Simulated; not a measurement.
# CsK2GaF6 at 2 levels of theory: results, times and hardware

The system is a crystal of composition CsK2GaF6. A run at the r²SCAN level (10 atoms, 6×6×6 k mesh) needed 30 s, on 2 threads of an Arm Neoverse V2. Every run below took under a minute.

Cell: 10 atoms, space group Fm-3m, edges of 6.638 Å, angles of 60°, 20.69 Å³ per atom. Single points with forces, stress, Bader charges and fields on a grid, computed with an electronic-structure code. Settings: plane waves to 500 eV with PAW; a 6×6×6 k mesh; no spin polarisation. Each run used 2 threads of an Arm Neoverse V2.
- PBE: 27 s; gap 5.33 eV, pressure −0.1 GPa, largest force 0.029 eV/Å
- r²SCAN: 30 s; gap 6.08 eV, pressure −2.4 GPa, largest force 0.476 eV/Å

No ratio is drawn from the two times, since the runs differ in settings. From PBE to r²SCAN the gap goes from 5.33 to 6.08 eV.

The r²SCAN run was launched with `dft run input.yaml --threads 2 --pin off --max-ram 4096MiB --backend cpu --events-out ev --progress --plain --runs-dir out`.

Times are wall-clock times, each measured once on a host shared with other jobs, which makes it rough. The times of the program are those of a development build of December 2026. Gaps are read on the k mesh, which can miss the band edges. Results belong to these settings; their convergence is not shown here.
